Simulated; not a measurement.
# What PBE and CCSDT(Q) cost for AlP2H

AlP2H has 4 atoms, and is taken here as neutral and with spin multiplicity 3, which need not be its ground state. A run at the CCSDT(Q)/cc-pVTZ level (116 basis functions) finished in 1.7 min, on one NVIDIA H100 GPU and 2 threads of an AMD EPYC 7R13 (Zen 3). Every run below took under five minutes.

Neighbour distances: Al–P 2.18 to 2.21 Å, P–H 1.43 Å. Single points, computed with an electronic-structure code. Settings: cc-pVTZ (116 functions); unrestricted.

| Method | Energy (hartree) | Correlation energy (hartree) | Wall time | Hardware | Notes |
| --- | --- | --- | --- | --- | --- |
| LDA | −922.12610 | – | 13 s | 1 × NVIDIA H100 + 2 threads, AMD EPYC 7R13 (Zen 3) |  |
| PBE | −925.25480 | – | 7.0 s | 1 × NVIDIA H100 + 2 threads, AMD EPYC 7R13 (Zen 3) |  |
| r²SCAN | −925.62605 | – | 8.5 s | 1 × NVIDIA H100 + 2 threads, AMD EPYC 7R13 (Zen 3) |  |
| HF | −923.96712 | – | 19 s | 1 thread, AMD EPYC 7R13 (Zen 3) |  |
| B3LYP | −925.75814 | – | 9.0 s | 1 × NVIDIA H100 + 2 threads, AMD EPYC 7R13 (Zen 3) |  |
| PBE0 | −925.32925 | – | 8.0 s | 1 × NVIDIA H100 + 2 threads, AMD EPYC 7R13 (Zen 3) |  |
| ωB97M-V | −925.63377 | – | 11 s | 1 × NVIDIA H100 + 2 threads, AMD EPYC 7R13 (Zen 3) |  |
| B2PLYP | −925.33479 | – | 11 s | 1 × NVIDIA H100 + 2 threads, AMD EPYC 7R13 (Zen 3) | 15 frozen orbitals |
| RPA@PBE | −924.52982 | −0.60832 | 22 s | 1 × NVIDIA H100 + 2 threads, AMD EPYC 7R13 (Zen 3) | 15 frozen orbitals |
| CCSD(T) | −924.34146 | −0.37431 | 16 s | 1 × NVIDIA H100 + 2 threads, AMD EPYC 7R13 (Zen 3) | 15 frozen orbitals |
| CCSDT(Q) | −924.34662 | −0.37948 | 1.7 min | 1 × NVIDIA H100 + 2 threads, AMD EPYC 7R13 (Zen 3) | 15 frozen orbitals |

No ratio to PBE is drawn for the higher levels, because of searches for a lower state. ⟨S²⟩ of the unrestricted determinant reaches 2.32, against 2.00 for a pure spin state. CCSDT(Q) lies 5.16 millihartree below CCSD(T). The T1 diagnostic reaches 0.053, so coupled cluster is less dependable here than usual.

Another geometry was used too. Neighbour distances: Al–P 2.20 to 2.24 Å, P–H 1.39 Å. The geometry need not be a minimum. Single points, run with an electronic-structure code. Each one ran with 1 thread of an Arm Neoverse V1.

| Method | Basis | Energy (hartree) | Correlation energy (hartree) | Wall time | Notes |
| --- | --- | --- | --- | --- | --- |
| PBE | cc-pVDZ (59 functions) | −925.21948 | – | 5.5 s | unrestricted |
| MP2 | 6-31G (41 functions) | −923.92478 | −0.11871 | 2.1 s | 15 frozen orbitals; restricted open-shell |

No ratio is drawn from the two times, since the runs differ in settings.

The CCSDT(Q)/cc-pVTZ run was launched with `dft run in.yaml --threads 2 --pin off --events-out ev --progress --plain --max-ram 24576MiB --backend cuda --devices 0, --max-vram 18GiB`.

Times are wall-clock times, each measured once on a host shared with other jobs, which makes it rough. Other jobs may have used the GPU too. The times of the program are those of a development build of December 2026. Unless noted, its times include a search for a lower state from other starts. Results belong to these settings; their convergence is not shown here.
